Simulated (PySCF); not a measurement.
# The cost of calculations on C8H20B

C8H20B (SMILES CC[B-](CC)(CC)CC) has 29 atoms, and is taken here with a charge of −1 and with spin multiplicity 1. An NMR calculation at the PBE0/pcSseg-1 level (253 basis functions) needed 2.3 min in PySCF, on 1 thread of an Intel Xeon at 2.5 GHz.

Neighbour distances: C–C 1.52 to 1.53 Å, B–C 1.66 Å, C–H 1.10 to 1.11 Å. NMR calculations, computed with PySCF 2.14.0 (with in-house routines). Settings: pcSseg-1 (253 functions); density fitting; continuum solvent, chloroform. Hardware for each run: 1 thread of an Intel Xeon at 2.5 GHz.
- PBE0 (also field gradients): 2.3 min; mean C shielding 170.2 ppm, mean H shielding 31.00 ppm, HOMO–LUMO gap 7.41 eV
- WP04: 2.9 min; mean C shielding 155.4 ppm, mean H shielding 31.34 ppm, HOMO–LUMO gap 7.10 eV
- ωB97X-D: 3.2 min; mean C shielding 170.5 ppm, mean H shielding 31.14 ppm, HOMO–LUMO gap 11.03 eV

No ratio to PBE0 is drawn for WP04 or ωB97X-D, since the runs differ in settings.

Each time is the wall time of a single run on a host shared with other jobs, which makes it rough. The results hold for the settings shown, and need not be converged.
